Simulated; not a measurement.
The cost of calculations on C6H6Se

C6H6Se (SMILES C=c1cc[se]c1=C) has 13 atoms, and is taken here as neutral and with spin multiplicity 1. A run at the r²SCAN-D4/def2-SVP level (146 basis functions) finished in 1.9 s, on 4 threads of an Intel Xeon Platinum 8175M (Skylake). Every run below took under ten seconds.

Neighbour distances: C–Se 1.88 to 1.92 Å, C–C 1.33 to 1.47 Å, C–H 1.07 to 1.08 Å. Single points, run with an electronic-structure code. Hardware for each run: 4 threads of an Intel Xeon Platinum 8175M (Skylake).

Method     Basis                     Energy (hartree)  Wall time  Notes
r²SCAN-D4  def2-SVP (146 functions)  −2633.13679       1.9 s      no search from other starts
HF         STO-3G (54 functions)     −2601.38995       0.34 s

No cost ratio is given, since the runs differ in settings.

The r²SCAN-D4/def2-SVP run was launched with:
    dft run input.yaml --threads 4 --pin off --max-ram 7830MiB --events-out events.jsonl --progress --plain --runs-dir runs

Each time is the wall time of a single run on a shared host, where other jobs can slow it. The program was a development build of December 2026, and later builds may differ in speed. Unless noted, its times include a search for a lower state from other starts. The results hold for the settings shown, and need not be converged.
